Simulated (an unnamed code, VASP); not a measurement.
# BaGeS3 at 2 levels of theory: results, times and hardware

The system is a crystal of composition BaGeS3. A relaxation of cell and atoms at the r²SCAN+rVV10 level (5 atoms, 6×6×6 k mesh) took 14 min in VASP, with 1 MPI rank on an Intel Xeon.

Starting cell: 5 atoms, space group Pm-3m, edges of 4.802 Å, angles of 90°, 22.15 Å³ per atom. Relaxation of cell and atoms, computed with VASP 6.6.1. Settings: plane waves to 550 eV with PAW (Ba_sv, Ge_d, S); a 6×6×6 k mesh; no spin polarisation. r²SCAN+rVV10 took 14 min with 1 MPI rank on an Intel Xeon. Result: relaxed volume 22.59 Å³/atom, no gap.

The time of r²SCAN+rVV10 includes a first relaxation with PBE, which took 2.9 min.

Starting cell: 10 atoms, space group P1, edges of 9.822, 4.748 and 4.803 Å, angles of 89.8°, 90.4° and 91.3°, 22.39 Å³ per atom. Relaxation of cell and atoms, run with the unnamed code. Further output: fields on a grid. Settings: plane waves to 420 eV with PAW; a 2×4×4 k mesh; no spin polarisation; PBEsol. Result: relaxed volume 23.42 Å³/atom, no gap.

Each step of the r²SCAN+rVV10 run was launched with `mpirun -np 1 vasp_std > vasp.out`.

Each time is the wall time of a single run on a host shared with other jobs, which makes it rough. The results hold for the settings shown, and need not be converged.
